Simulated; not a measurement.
# SrAlO3: results and run times by method

The system is a crystal of composition SrAlO3. A run at the r²SCAN level (5 atoms, 10×10×10 k mesh) needed 1.9 min, on 1 thread of an Intel Xeon at 2.5 GHz (Skylake/Cascade Lake). Every run below took under five minutes.

Cell: 5 atoms, space group Pm-3m, edges of 3.834 Å, angles of 90°, 11.27 Å³ per atom. Single points with forces, stress, bands on a path, DOS, Bader charges and populations, run with an electronic-structure code. Settings: a 10×10×10 k mesh.
- PBE (plane waves to 420 eV with PAW; no spin polarisation; also fields on a grid): 24 s on 1 thread of an Intel Xeon 6975P-C (Granite Rapids); no gap, pressure 0.0 GPa
- PBEsol (plane waves to 420 eV with PAW; spin-polarised): 2.2 min on 1 thread of an Intel Xeon at 2.5 GHz (Skylake/Cascade Lake); no gap, pressure −5.4 GPa, net moment 0.69 μB
- r²SCAN (plane waves to 500 eV with PAW; no spin polarisation; also fields on a grid): 1.9 min on 1 thread of an Intel Xeon at 2.5 GHz (Skylake/Cascade Lake); no gap, pressure −4.6 GPa

No ratio to PBE is drawn for r²SCAN, since the runs differ in hardware and settings.

The r²SCAN run was launched with `dft run input.yaml --threads 1 --pin off --max-ram 2560MiB --backend cpu --events-out ev --progress --plain --runs-dir out`.

Times are wall-clock times, each measured once on a host shared with other jobs, which makes it rough. The times of the program are those of a development build of December 2026. With spin, its times can include a search for a lower state. The results hold for the settings shown, and need not be converged.
